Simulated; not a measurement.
# How long does HSE06 take for RuO2?

RuO2 has 3 atoms, and is taken here with a charge of +1 and with spin multiplicity 2. A run at the HSE06-D4/def2-TZVP level (102 basis functions) took 3.2 s, on 4 threads of an Arm Neoverse V1, building on an earlier run. Every run below took under ten seconds.

Neighbour distances: Ru–O 2.04 Å, O–O 1.20 Å. Single points, run with an electronic-structure code. Settings: def2-TZVP (102 functions); unrestricted; no search from other starts; core potential; started from an earlier run. Hardware for each run: 4 threads of an Arm Neoverse V1.

| Method | Energy (hartree) | Wall time | Notes |
| --- | --- | --- | --- |
| PBE-D4 | −244.82527 | 9.0 s | also forces |
| r²SCAN-D4 | −244.91217 | 5.5 s |  |
| HF | −243.56668 | 1.4 s |  |
| HSE06-D4 | −244.77253 | 3.2 s |  |
| PBE0-D4 | −244.77939 | 4.4 s |  |

No ratio to PBE-D4 is drawn for r²SCAN-D4, HSE06-D4 or PBE0-D4, since the runs differ in settings. ⟨S²⟩ of the unrestricted determinant reaches 2.73, against 0.75 for a pure spin state.

The HSE06-D4 run was launched with `dft run in.yaml --threads 4 --pin off --events-out ev --progress --plain --max-ram 3916MiB`.

Each time is the wall time of a single run on a shared host, where other jobs can slow it. The program was a development build of December 2026, and later builds may differ in speed. The results hold for the settings shown, and need not be converged.
